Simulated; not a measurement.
Timings for Sc3Ga: PBE and r²SCAN

The system is a crystal of composition Sc3Ga. A run at the r²SCAN level (8 atoms, 6×6×8 k mesh) finished in 2.1 min, on 1 thread of an AMD EPYC 9R45 (Zen 5). Every run below took under five minutes.

Cell: 8 atoms, space group P6_3/mmc, edges of 6.252, 6.252 and 4.999 Å, angles of 90°, 90° and 120°, 21.15 Å³ per atom. Single points with forces, stress, bands on a path, DOS, Bader charges, populations and fields on a grid, run with an electronic-structure code. Settings: a 6×6×8 k mesh; no spin polarisation. Each one ran with 1 thread of an AMD EPYC 9R45 (Zen 5).

Method  Basis        Gap (eV)  Pressure (GPa)  Largest force (eV/Å)  Wall time
PBE     PAW, 420 eV  none      0.0             0.000                 73 s
r²SCAN  PAW, 500 eV  none      −0.5            0.035                 2.1 min

No cost ratio is given, since the runs differ in settings.

The r²SCAN run was launched with:
    dft run input.yaml --threads 1 --pin off --max-ram 2560MiB --backend cpu --events-out ev --progress --plain --runs-dir out

Each time is the wall time of a single run on a host shared with other jobs, which makes it rough. The program was a development build of December 2026, and later builds may differ in speed. The results hold for the settings shown, and need not be converged.
